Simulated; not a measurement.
# The cost of calculations on CaAlS

CaAlS has 3 atoms, and is taken here with a charge of −1 and with spin multiplicity 3, which need not be its ground state. A run at the CCSD(T)/def2-TZVPPD level (135 basis functions) needed 35 s, on 2 threads of an Intel Xeon Platinum 8259CL (Cascade Lake).

Neighbour distances: Ca–S 2.56 Å, Ca–Al 3.16 Å, Al–S 2.25 Å. Single points, run with an electronic-structure code. Settings: unrestricted. Each run used 2 threads of an Intel Xeon Platinum 8259CL (Cascade Lake).

| Method | Basis | Energy (hartree) | Correlation energy (hartree) | Wall time | Notes |
| --- | --- | --- | --- | --- | --- |
| PBE0 | def2-TZVPD (125 functions) | −1317.88074 | – | 18 s | also forces |
| CCSD(T) | def2-TZVPPD (135 functions) | −1316.80091 | −0.49037 | 35 s | 15 frozen orbitals |

No cost ratio is given, since the runs differ in settings. The highest filled level lies above zero in at least one run, where the extra charge is then held only by the finite basis.

The CCSD(T)/def2-TZVPPD run was launched with `dft run input.yaml --threads 2 --pin off --max-ram 4350MiB --events-out events.jsonl --progress --plain --runs-dir runs`.

Each time is the wall time of a single run on a shared host, where other jobs can slow it. The program was a development build of December 2026, and later builds may differ in speed. Unless noted, its times include a search for a lower state from other starts. Results belong to these settings; their convergence is not shown here.
